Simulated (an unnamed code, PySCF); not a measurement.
# The cost of calculations on H2O2

H2O2 (SMILES [O-][OH2+]) has 4 atoms, and is taken here as neutral and with spin multiplicity 1. A run at the CCSD(T)/jun-cc-pV(T+d)Z level (106 basis functions) needed 26 s in PySCF, on 1 thread of an Arm Neoverse V2.

Neighbour distances: O–O 1.50 Å, O–H 0.97 Å. Single points, run with PySCF 2.14.0 (with in-house routines).

| Method | Basis | Energy (hartree) | Correlation energy (hartree) | HOMO–LUMO gap (eV) | Dipole (D) | Wall time | Hardware | Notes |
| --- | --- | --- | --- | --- | --- | --- | --- | --- |
| PBE-D3(BJ) | ma-def2-TZVP (82 functions) | −151.39056 | – | 2.67 | 5.14 | 1.9 s | 1 thread, Arm Neoverse N1 | density fitting |
| r²SCAN-D3(BJ) | ma-def2-TZVP (82 functions) | −151.46512 | – | 3.71 | 5.10 | 3.7 s | 1 thread, Arm Neoverse N1 | density fitting |
| HF | jun-cc-pV(T+d)Z (106 functions) | −150.77629 | – | 13.69 | 4.43 | 0.23 s | 1 thread, Arm Neoverse V2 | density fitting |
| B3LYP-D3(BJ) | ma-def2-TZVP (82 functions) | −151.54768 | – | 5.02 | 5.02 | 1.1 s | 1 thread, Arm Neoverse N1 | density fitting |
| HSE06 | ma-def2-TZVP (82 functions) | −151.39455 | – | 4.92 | 5.02 | 2.4 s | 1 thread, Arm Neoverse N1 | density fitting |
| PBE0-D3(BJ) | jun-cc-pV(T+d)Z (106 functions) | −151.37931 | – | 5.84 | 4.83 | 1.4 s | 1 thread, Arm Neoverse N1 | density fitting |
| MP2 | jun-cc-pV(T+d)Z (106 functions) | −151.26052 | −0.48419 | – | – | 1.3 s | 1 thread, Arm Neoverse V2 | 2 frozen orbitals |
| CCSD(T) | jun-cc-pV(T+d)Z (106 functions) | −151.29298 | −0.51665 | – | – | 26 s | 1 thread, Arm Neoverse V2 | 2 frozen orbitals |

No ratio to PBE-D3(BJ)/ma-def2-TZVP is drawn for the higher levels, because of different hardware or settings or a very short run. MP2/jun-cc-pV(T+d)Z gives 94 % of the correlation energy of CCSD(T)/jun-cc-pV(T+d)Z.

Neighbour distances: O–O 1.50 Å, O–H 0.97 Å. Single points, run with the unnamed code. Settings: def2-TZVPP (90 functions). Each run used 2 threads of an Arm Neoverse V1.

| Method | Energy (hartree) | Correlation energy (hartree) | HOMO–LUMO gap (eV) | Notes |
| --- | --- | --- | --- | --- |
| PBE-D4 | −151.38994 | – | – |  |
| r²SCAN-D4 | −151.46609 | – | – |  |
| PBE0-D4 | −151.38188 | – | 5.95 |  |
| CCSD(T) | −151.28899 | −0.50801 | – | 2 frozen orbitals |

The CCSD(T)/def2-TZVPP run was launched with `dft run in.yaml --threads 2 --pin off --events-out ev --progress --plain --max-ram 4352MiB`.

Times are wall-clock times, each measured once on a host shared with other jobs, which makes it rough. The results hold for the settings shown, and need not be converged.
